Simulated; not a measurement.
# What PBE and PBE0 cost for C16H10

C16H10 has 26 atoms, and is taken here with a charge of −1 and with spin multiplicity 2. A run at the PBE0-D4/def2-SVP level (274 basis functions) finished in 89 s, on 4 threads of an Arm Neoverse V2. Every run below took under five minutes.

Neighbour distances: C–C 1.37 to 1.44 Å, C–H 1.10 Å. Single points, run with an electronic-structure code. Settings: def2-SVP (274 functions); unrestricted; no search from other starts. Each run used 4 threads of an Arm Neoverse V2.

| Method | Energy (hartree) | Wall time | Notes |
| --- | --- | --- | --- |
| PBE-D4 | −614.52788 | 30 s | started from an earlier run |
| PBE0-D4 | −614.56844 | 89 s |  |

No ratio is drawn from the two times, since the runs differ in settings. The highest filled level lies above zero in at least one run, where the extra charge is then held only by the finite basis.

The PBE0-D4 run was launched with `dft run in.yaml --threads 4 --pin off --events-out ev --progress --plain --max-ram 6963MiB`.

Each time is the wall time of a single run on a shared host, where other jobs can slow it. The times of the program are those of a development build of December 2026. Results belong to these settings; their convergence is not shown here.
